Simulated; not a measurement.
# What PBEsol and HSE06 cost for Ba8Zr7CuO24

The system is a supercell of composition Ba8Zr7CuO24. A run at the HSE06 level (40 atoms, 1×1×1 shifted k mesh) took 38 s, on one NVIDIA GB200 GPU and 8 threads of an Arm Neoverse V2. Every run below took under a minute.

Cell: 40 atoms, edges of 8.362 Å, angles of 90°, 14.62 Å³ per atom. Single point with forces, populations and analysis of states, run with an electronic-structure code. Settings: plane waves to 420 eV with PAW; a 1×1×1 shifted k mesh; spin-polarised; symmetry off. HSE06 took 38 s on one NVIDIA GB200 GPU and 8 threads of an Arm Neoverse V2. Result: gap 0.65 eV, largest force 0.646 eV/Å, net moment 1.00 μB.

At one k point in this cell, the results of HSE06 may be off. The forces show that the atoms are well away from equilibrium.

Starting cell: 40 atoms, edges of 8.362 Å, angles of 90°, 14.62 Å³ per atom. Its atoms' positions may differ from those above. Relaxation of the atoms, computed with an electronic-structure code. Further output: populations. Settings: plane waves to 420 eV with PAW; a 1×1×1 shifted k mesh; spin-polarised; symmetry off. PBEsol took 6.2 s on one NVIDIA GB200 GPU and 8 threads of an Arm Neoverse V2. Result: gap 0.01 eV, net moment 1.03 μB.

The HSE06 run was launched with `dft run in.yaml --threads 8 --pin off --max-ram 118750MiB --runs-dir r --events-out ev --progress --plain --backend cuda --devices 0, --max-vram 170GiB`.

Times are wall-clock times, each measured once on a shared host, where other jobs can slow it. Other jobs may have used the GPU too. The program was a development build of December 2026, and later builds may differ in speed. With spin, its times can include a search for a lower state. Gaps lie between the cell's highest filled and lowest empty level on the k mesh. The 1×1×1 mesh is coarse, and a denser one would cost more. The results hold for the settings shown, and need not be converged.
